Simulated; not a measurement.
# AuAg3: results and run times by method

AuAg3 has 4 atoms, and is taken here as neutral and with spin multiplicity 1. A run at the CCSD(T)/def2-SVP level (125 basis functions) needed 83 s, on 4 threads of an Arm Neoverse V1, building on an earlier run. Every run below took under five minutes.

Neighbour distances: Au–Ag 2.76 Å, Ag–Ag 2.68 to 2.76 Å. Single points, computed with an electronic-structure code. Settings: no search from other starts; core potential; started from an earlier run. Each one ran with 4 threads of an Arm Neoverse V1.

| Method | Basis | Energy (hartree) | Correlation energy (hartree) | HOMO–LUMO gap (eV) | Wall time | Notes |
| --- | --- | --- | --- | --- | --- | --- |
| LDA | def2-TZVP (160 functions) | −575.86361 | – | 1.34 | 1.1 s |  |
| revPBE-D4 | def2-TZVP (160 functions) | −577.08451 | – | 1.33 | 2.2 s |  |
| r²SCAN-D4 | def2-TZVP (160 functions) | −577.01680 | – | 1.53 | 5.0 s |  |
| B3LYP-D4 | def2-TZVP (160 functions) | −577.02776 | – | 2.20 | 3.3 s |  |
| PBE0-D4 | def2-TZVP (160 functions) | −576.78585 | – | 2.54 | 3.1 s |  |
| r²SCAN0-D4 | def2-TZVP (160 functions) | −576.82709 | – | 2.71 | 5.5 s |  |
| B2PLYP | def2-TZVP (160 functions) | −576.17020 | – | – | 6.0 s | no frozen orbitals |
| MP2 | def2-TZVP (160 functions) | −575.10745 | −1.90409 | – | 2.7 s | no frozen orbitals |
| RPA@PBE | def2-TZVP (160 functions) | −575.54484 | −2.43273 | – | 6.5 s | no frozen orbitals |
| CCSD(T) | def2-SVP (125 functions) | −574.49158 | −1.39395 | – | 83 s | no frozen orbitals |

No ratio to LDA/def2-TZVP is drawn for the higher levels, because of different settings or a start from an earlier run.

The CCSD(T)/def2-SVP run was launched with `dft run in.yaml --threads 4 --pin off --events-out ev --progress --plain --max-ram 3916MiB`.

Each time is the wall time of a single run on a shared host, where other jobs can slow it. The program was a development build of December 2026, and later builds may differ in speed. Results belong to these settings; their convergence is not shown here.
